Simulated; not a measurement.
# C6H16Cl2N2Sn: results and run times by method

C6H16Cl2N2Sn has 27 atoms, and is taken here with a charge of +1 and with spin multiplicity 2. A run at the BHLYP-D4/def2-TZVPP level (606 basis functions) needed 4.9 s, on one NVIDIA H100 GPU and 11 threads of an AMD EPYC 7R13 (Zen 3).

Neighbour distances include: Sn–Cl 2.02 to 2.39 Å, Sn–N 1.72 to 2.19 Å, C–N 1.67 to 1.69 Å, C–C 1.49 to 1.62 Å. No bond of normal length joins C5H12Cl2N2Sn, CH3 and H, which come within 1.36 Å. The geometry need not be a minimum. Single point with forces, computed with an electronic-structure code. Settings: def2-TZVPP (606 functions); unrestricted; no search from other starts; core potential. BHLYP-D4 took 4.9 s on one NVIDIA H100 GPU and 11 threads of an AMD EPYC 7R13 (Zen 3). Result: energy −1481.14866 hartree.

Another geometry was used too. Neighbour distances include: Sn–Cl 2.33 Å, Sn–N 2.00 Å, C–N 1.46 Å, C–C 1.52 Å. Single point with forces, run with an electronic-structure code. Settings: def2-SVP (254 functions); unrestricted; density fitting; core potential. PBEsol-D3(BJ) took 12 s on 11 threads of an AMD EPYC 7R13 (Zen 3). Result: energy −1477.84052 hartree.

The BHLYP-D4/def2-TZVPP run was launched with `dft run in.yaml --threads 11 --pin off --events-out ev --progress --plain --max-ram 110592MiB --backend cuda --devices 0, --max-vram 75GiB`.

Each time is the wall time of a single run on a shared host, where other jobs can slow it. The program was a development build of December 2026, and later builds may differ in speed. Unless noted, its times include a search for a lower state from other starts. The results hold for the settings shown, and need not be converged.
